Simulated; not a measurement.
# CH4FOSi: results and run times by method

CH4FOSi (SMILES C[SiH]([O-])F) has 8 atoms, and is taken here with a charge of −1 and with spin multiplicity 3, which need not be its ground state. A run at the PBE0/def2-TZVPD level (196 basis functions) took 88 s, on 2 threads of an Intel Xeon at 2.5 GHz (Skylake/Cascade Lake).

Neighbour distances include: Si–F 1.72 Å, Si–O 1.59 Å, Si–C 1.92 Å, Si–H 1.53 Å. Single point, run with an electronic-structure code. Settings: def2-TZVPD (196 functions); unrestricted. PBE0 took 88 s on 2 threads of an Intel Xeon at 2.5 GHz (Skylake/Cascade Lake). Result: energy −504.81225 hartree.

Another geometry was used too. Neighbour distances include: Si–F 1.67 Å, Si–O 1.53 Å, Si–C 1.91 Å, Si–H 1.49 Å. Single point, computed with an electronic-structure code. Settings: def2-SVPD (122 functions); unrestricted; no search from other starts. r²SCAN-D4 took 7.8 s on 2 threads of an Intel Xeon at 2.5 GHz (Skylake/Cascade Lake). Result: energy −504.65710 hartree.

The PBE0/def2-TZVPD run was launched with `dft run input.yaml --threads 2 --pin off --max-ram 4350MiB --events-out events.jsonl --progress --plain --runs-dir runs`.

Each time is the wall time of a single run on a shared host, where other jobs can slow it. The program was a development build of December 2026, and later builds may differ in speed. Unless noted, its times include a search for a lower state from other starts. Results belong to these settings; their convergence is not shown here.
